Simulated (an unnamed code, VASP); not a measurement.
# WSi32: results and run times by method

The system is a supercell of composition WSi32 with a charge of +2 per cell.

Cell: 33 atoms, edges of 9.474 Å, angles of 109.5°, 19.84 Å³ per atom. Single points with forces, run with the unnamed code. Settings: a 1×1×1 shifted k mesh; spin-polarised; total moment held. Hardware for each run: 8 threads of an Intel Xeon Platinum 8259CL (Cascade Lake).
- LDA (plane waves to 420 eV with PAW (an earlier set)): 7.8 s; gap 0.14 eV, largest force 0.230 eV/Å, net moment 2.00 μB
- PBE (plane waves to 550 eV with PAW (an earlier set)): 10 s; gap 0.20 eV, largest force 0.017 eV/Å, net moment 2.00 μB
- r²SCAN (plane waves to 500 eV with PAW (an earlier set)): 17 s; gap 0.34 eV, largest force 0.158 eV/Å, net moment 2.00 μB

No ratio to PBE is drawn for r²SCAN, since the runs differ in settings.

Cell: 33 atoms, edges of 9.474 Å, angles of 109.5°, 19.84 Å³ per atom. Its atoms' positions may differ from those above. Single point with forces and stress, computed with VASP 6.6.1. Settings: plane waves to 400 eV with PAW (Si, W_sv); a 1×1×1 shifted k mesh; no spin polarisation; PBE0 (PRECFOCK = Fast). Result: largest force 1.633 eV/Å.

The forces show that the atoms are well away from equilibrium.

Each step of the PBE0 run was launched with `mpirun -np 1 vasp_std > vasp.out`.

Times are wall-clock times, each measured once on a host shared with other jobs, which makes it rough. The unnamed code was a development build of December 2026, and later builds may differ in speed. With spin, its times can include a search for a lower state. Gaps lie between the cell's highest filled and lowest empty level on the k mesh. The 1×1×1 mesh is coarse, and a denser one would cost more. Results belong to these settings; their convergence is not shown here.
